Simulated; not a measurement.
# GeS2 at 4 levels of theory: results, times and hardware

The system is a crystal of composition GeS2. A run at the HSE06 level (6 atoms, 4×4×4 k mesh) finished in 82 s, on one NVIDIA H100 GPU and 2 threads of an AMD EPYC 7R13 (Zen 3). Every run below took under five minutes.

Cell: 6 atoms, space group I-42d, edges of 6.036 Å, angles of 123.8°, 123.8° and 83.5°, 24.24 Å³ per atom. Single points with bands on a path, run with an electronic-structure code. Settings: no spin polarisation.

| Method | Basis | k mesh | Gap (eV) | Pressure (GPa) | Largest force (eV/Å) | Wall time | Hardware | Notes |
| --- | --- | --- | --- | --- | --- | --- | --- | --- |
| PBE | PAW, 420 eV | 6×6×6 | 2.62 | – | – | 15 s | 2 threads, AMD EPYC 7R13 (Zen 3) | also Wannier functions |
| r²SCAN | PAW, 500 eV | 6×6×6 | 2.99 | – | – | 19 s | 2 threads, AMD EPYC 7R13 (Zen 3) | also Wannier functions |
| HSE06 | PAW, 420 eV | 4×4×4 | 3.73 | 0.0 | 0.096 | 82 s | 1 × NVIDIA H100 + 2 threads, AMD EPYC 7R13 (Zen 3) | also forces and stress |

No ratio to PBE is drawn for r²SCAN or HSE06, since the runs differ in hardware or settings.

Starting cell: 6 atoms, space group I-42d, edges of 5.993 Å, angles of 125.6°, 125.6° and 80.6°, 22.88 Å³ per atom. Relaxations of cell and atoms, computed with an electronic-structure code. Settings: no spin polarisation.

| Method | Basis | k mesh | Relaxed volume (Å³/atom) | Gap (eV) | Wall time | Hardware | Notes |
| --- | --- | --- | --- | --- | --- | --- | --- |
| PBEsol | PAW, 420 eV | 8×8×8 | 23.46 | 2.36 | 32 s | 4 threads, Arm Neoverse V2 | also fields on a grid |
| r²SCAN | PAW, 500 eV | 6×6×6 | 24.22 | 2.99 | 2.3 min | 1 thread, Intel Xeon Platinum 8488C (Sapphire Rapids) |  |

No cost ratio is given, since the runs differ in hardware and settings.

The r²SCAN (relaxation) run was launched with `dft run input.yaml --threads 1 --pin off --max-ram 2560MiB --backend cpu --events-out ev --progress --plain --runs-dir out`.

Each time is the wall time of a single run on a host shared with other jobs, which makes it rough. Other jobs may have used the GPU too. The program was a development build of December 2026, and later builds may differ in speed. Gaps are read on the k mesh, which can miss the band edges. The results hold for the settings shown, and need not be converged.
